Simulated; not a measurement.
ZrNH4O2F at 2 levels of theory: results, times and hardware

ZrNH4O2F has 9 atoms, and is taken here with a charge of −1 and with spin multiplicity 2. A run at the ωB97X-V/STO-3G level (51 basis functions) finished in 2.9 min, on 4 threads of an Intel Xeon Platinum 8259CL (Cascade Lake).

Neighbour distances include: Zr–F 1.93 Å, Zr–O 1.92 Å, Zr–N 2.03 Å, O–H 0.95 Å. Single point with forces, run with an electronic-structure code. Settings: STO-3G (51 functions); restricted open-shell. ωB97X-V took 2.9 min on 4 threads of an Intel Xeon Platinum 8259CL (Cascade Lake). Result: energy −3807.75368 hartree.

Another geometry was used too. Neighbour distances include: Zr–F 1.93 Å, Zr–O 1.68 to 2.12 Å, Zr–N 2.21 Å, O–H 1.12 to 1.20 Å. The geometry need not be a minimum. Single point, computed with an electronic-structure code. Settings: def2-TZVPP (236 functions); unrestricted; core potential. PBEsol-D4 took 22 s on 4 threads of an Intel Xeon Platinum 8259CL (Cascade Lake). Result: energy −353.35969 hartree.

The ωB97X-V/STO-3G run was launched with:
    dft run in.yaml --threads 4 --pin off --events-out ev --progress --plain --max-ram 10444MiB

Each time is the wall time of a single run on a shared host, where other jobs can slow it. The times of the program are those of a development build of December 2026. Unless noted, its times include a search for a lower state from other starts. Results belong to these settings; their convergence is not shown here.
